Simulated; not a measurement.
# The cost of calculations on CH9BSi2

CH9BSi2 (SMILES [BH3-][Si+](C)[SiH3]) has 13 atoms, and is taken here as neutral and with spin multiplicity 1. A run at the r²SCAN-D4/def2-SVP level (109 basis functions) finished in 5.7 s, on 2 threads of an Intel Xeon at 2.5 GHz (Skylake/Cascade Lake). Every run below took under ten seconds.

Neighbour distances include: Si–Si 2.34 Å, Si–C 1.93 Å, B–Si 1.97 Å, Si–H 1.47 Å. Single points, run with an electronic-structure code. Each one ran with 2 threads of an Intel Xeon at 2.5 GHz (Skylake/Cascade Lake).

| Method | Basis | Energy (hartree) | Wall time | Notes |
| --- | --- | --- | --- | --- |
| r²SCAN-D4 | def2-SVP (109 functions) | −646.95363 | 5.7 s | no search from other starts |
| HF | STO-3G (37 functions) | −638.18244 | 1.2 s |  |

No ratio is drawn from the two times, since the runs differ in settings.

The r²SCAN-D4/def2-SVP run was launched with `dft run input.yaml --threads 2 --pin off --max-ram 4350MiB --events-out events.jsonl --progress --plain --runs-dir runs`.

Each time is the wall time of a single run on a shared host, where other jobs can slow it. The times of the program are those of a development build of December 2026. Unless noted, its times include a search for a lower state from other starts. Results belong to these settings; their convergence is not shown here.
